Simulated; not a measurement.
# InH5O: results and run times by method

InH5O has 7 atoms, and is taken here with a charge of +1 and with spin multiplicity 2. A run at the PBE0-D4/def2-TZVP level (111 basis functions) finished in 1.3 s, on 4 threads of an Arm Neoverse V1, building on an earlier run. Every run below took under ten seconds.

Neighbour distances: In–O 2.31 Å, In–H 1.69 Å, O–H 0.98 Å. No bond of normal length joins InH4O and H, which come within 2.27 Å. Single points, run with an electronic-structure code. Settings: def2-TZVP (111 functions); unrestricted; no search from other starts; core potential; started from an earlier run. Each run used 4 threads of an Arm Neoverse V1.
- PBE-D4: 1.1 s; energy −267.96103 hartree
- PBE0-D4: 1.3 s; energy −267.96301 hartree

No cost ratio is given, because of a start from an earlier run.

The PBE0-D4 run was launched with `dft run in.yaml --threads 4 --pin off --events-out ev --progress --plain --max-ram 3916MiB`.

Each time is the wall time of a single run on a shared host, where other jobs can slow it. The times of the program are those of a development build of December 2026. The results hold for the settings shown, and need not be converged.
